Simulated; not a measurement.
# Timings for C2H6BrClSi: r²SCAN, CCSD(T) and more

C2H6BrClSi (SMILES C[Si](C)(Cl)Br) has 11 atoms, and is taken here as neutral and with spin multiplicity 1. A run at the CCSD(T)/def2-SVP level (126 basis functions) needed 33 s, on 2 threads of an Intel Xeon at 2.5 GHz (Skylake/Cascade Lake). Every run below took under a minute.

Neighbour distances: Si–Br 2.25 Å, Si–Cl 2.08 Å, Si–C 1.86 Å, C–H 1.10 Å. Single points, computed with an electronic-structure code. Each run used 2 threads of an Intel Xeon at 2.5 GHz (Skylake/Cascade Lake).
- PBE0 (def2-SVPD, 180 functions; also forces): 16 s; energy −3402.54841 hartree, HOMO–LUMO gap 8.29 eV, dipole 2.59 D
- MP2 (def2-TZVPP, 278 functions; 21 frozen orbitals): 21 s; energy −3401.21198 hartree, correlation energy −0.93989 hartree
- CCSD(T) (def2-SVP, 126 functions; 21 frozen orbitals): 33 s; energy −3400.42352 hartree, correlation energy −0.81881 hartree

No ratio to PBE0/def2-SVPD is drawn for MP2/def2-TZVPP or CCSD(T)/def2-SVP, since the runs differ in settings.

Another geometry was used too. Neighbour distances: Si–Br 2.23 Å, Si–Cl 2.03 Å, Si–C 1.90 Å, C–H 1.09 Å. Single point, run with an electronic-structure code. Settings: def2-SVP (126 functions); no search from other starts. r²SCAN-D4 took 1.7 s on 2 threads of an Intel Xeon Platinum 8488C (Sapphire Rapids). Result: energy −3403.08761 hartree, HOMO–LUMO gap 7.28 eV.

The CCSD(T)/def2-SVP run was launched with `dft run input.yaml --threads 2 --pin off --max-ram 4350MiB --events-out events.jsonl --progress --plain --runs-dir runs`.

Times are wall-clock times, each measured once on a shared host, where other jobs can slow it. The times of the program are those of a development build of December 2026. Unless noted, its times include a search for a lower state from other starts. Results belong to these settings; their convergence is not shown here.
